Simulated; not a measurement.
# CH5AlBO at 2 levels of theory: results, times and hardware

CH5AlBO (SMILES CB[O][AlH+]) has 9 atoms, and is taken here with a charge of +1 and with spin multiplicity 1. A run at the r²SCAN-D4/def2-SVP level (85 basis functions) finished in 0.70 s, on 2 threads of an Intel Xeon Platinum 8559C (Emerald Rapids). Every run below took under ten seconds.

Neighbour distances include: Al–O 1.61 Å, B–O 1.41 Å, B–C 1.55 Å, Al–H 1.51 Å. Single points, computed with an electronic-structure code. Each one ran with 2 threads of an Intel Xeon Platinum 8559C (Emerald Rapids).

| Method | Basis | Energy (hartree) | Wall time | Notes |
| --- | --- | --- | --- | --- |
| r²SCAN-D4 | def2-SVP (85 functions) | −383.10971 | 0.70 s | no search from other starts |
| HF | STO-3G (29 functions) | −377.47374 | 0.10 s |  |

No ratio is drawn from the two times, since the runs differ in settings.

The r²SCAN-D4/def2-SVP run was launched with `dft run input.yaml --threads 2 --pin off --max-ram 4350MiB --events-out events.jsonl --progress --plain --runs-dir runs`.

Times are wall-clock times, each measured once on a host shared with other jobs, which makes it rough. The times of the program are those of a development build of December 2026. Unless noted, its times include a search for a lower state from other starts. The results hold for the settings shown, and need not be converged.
